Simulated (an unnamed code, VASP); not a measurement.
How long does HSE06 take for Ge5Si11?

The system is an interface cell of composition Ge5Si11. A run at the HSE06 level (16 atoms, 4×4×1 k mesh) needed 86 min in VASP, with 1 MPI rank on an Intel Xeon (Emerald Rapids).

Cell: 16 atoms, edges of 3.842, 3.842 and 22.212 Å, angles of 90°. Single points with forces and stress, run with VASP 6.6.1. Settings: plane waves to 410 eV with PAW (Ge_d, Si); no spin polarisation.

Method  k mesh  Gap (eV)  Largest force (eV/Å)  Wall time  Hardware                                 Notes
PBEsol  6×6×1   0.23      0.008                 4.1 min    1 MPI rank, AMD EPYC (Zen 5)             also fields on a grid
HSE06   4×4×1   0.88      0.013                 86 min     1 MPI rank, Intel Xeon (Emerald Rapids)  PRECFOCK = Fast

No cost ratio is given, since the runs differ in hardware and settings. The time of HSE06 includes a first step with PBE, which took 2.1 min.

The cell is the same as above. Single point with forces, populations and analysis of states, computed with the unnamed code. Settings: plane waves to 420 eV with PAW; a 4×4×1 k mesh; no spin polarisation. HSE06 result: gap 0.87 eV, largest force 0.005 eV/Å.

Each step of the HSE06 (VASP) run was launched with:
    mpirun -np 1 vasp_std > vasp.out

Each time is the wall time of a single run on a host shared with other jobs, which makes it rough. The unnamed code was a development build of December 2026. Gaps lie between the cell's highest filled and lowest empty level on the k mesh. Results belong to these settings; their convergence is not shown here.
